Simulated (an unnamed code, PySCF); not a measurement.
# C6H7NO at 5 levels of theory: results, times and hardware

C6H7NO (SMILES COc1cccnc1) has 15 atoms, and is taken here as neutral and with spin multiplicity 1. A run at the CCSD(T)/def2-SVP level (147 basis functions) took 1.8 min in the unnamed code, on 2 threads of an Intel Xeon at 2.5 GHz (Skylake/Cascade Lake).

Neighbour distances: C–O 1.34 to 1.40 Å, C–N 1.33 Å, C–C 1.39 to 1.40 Å, C–H 1.09 to 1.10 Å. NMR calculations, computed with PySCF 2.14.0 (with in-house routines). Settings: pcSseg-1 (171 functions); density fitting. Hardware for each run: 1 thread of an Intel Xeon at 2.6 GHz.
- B97-D: mean C shielding 58.8 ppm, mean H shielding 25.48 ppm, HOMO–LUMO gap 4.15 eV
- WP04 (continuum solvent, chloroform; also field gradients and fields on a grid): mean C shielding 45.3 ppm, mean H shielding 25.58 ppm, HOMO–LUMO gap 5.08 eV

Another geometry was used too. Neighbour distances: C–O 1.35 to 1.41 Å, C–N 1.33 to 1.34 Å, C–C 1.39 to 1.41 Å, C–H 1.09 to 1.10 Å. Single points, run with the unnamed code. Each run used 2 threads of an Intel Xeon at 2.5 GHz (Skylake/Cascade Lake).
- MP2 (def2-TZVPP, 346 functions; 8 frozen orbitals): 44 s; energy −362.09626 hartree, correlation energy −1.38916 hartree
- CCSD(T) (def2-SVP, 147 functions; 8 frozen orbitals): 1.8 min; energy −361.52548 hartree, correlation energy −1.22454 hartree

No cost ratio is given, since the runs differ in settings.

Another geometry was used too. Neighbour distances: C–O 1.36 to 1.41 Å, C–N 1.31 to 1.32 Å, C–C 1.38 to 1.40 Å, C–H 1.08 to 1.09 Å. Single point, run with the unnamed code. Settings: def2-SVP (147 functions); no search from other starts. r²SCAN-D4 took 6.0 s on 2 threads of an Intel Xeon at 2.5 GHz (Skylake/Cascade Lake). Result: energy −362.33403 hartree, HOMO–LUMO gap 4.51 eV.

The CCSD(T)/def2-SVP run was launched with `dft run input.yaml --threads 2 --pin off --max-ram 5220MiB --events-out events.jsonl --progress --plain --runs-dir runs`.

Times are wall-clock times, each measured once on a host shared with other jobs, which makes it rough. The times of the unnamed code are those of a development build of December 2026. Unless noted, its times include a search for a lower state from other starts. The results hold for the settings shown, and need not be converged.
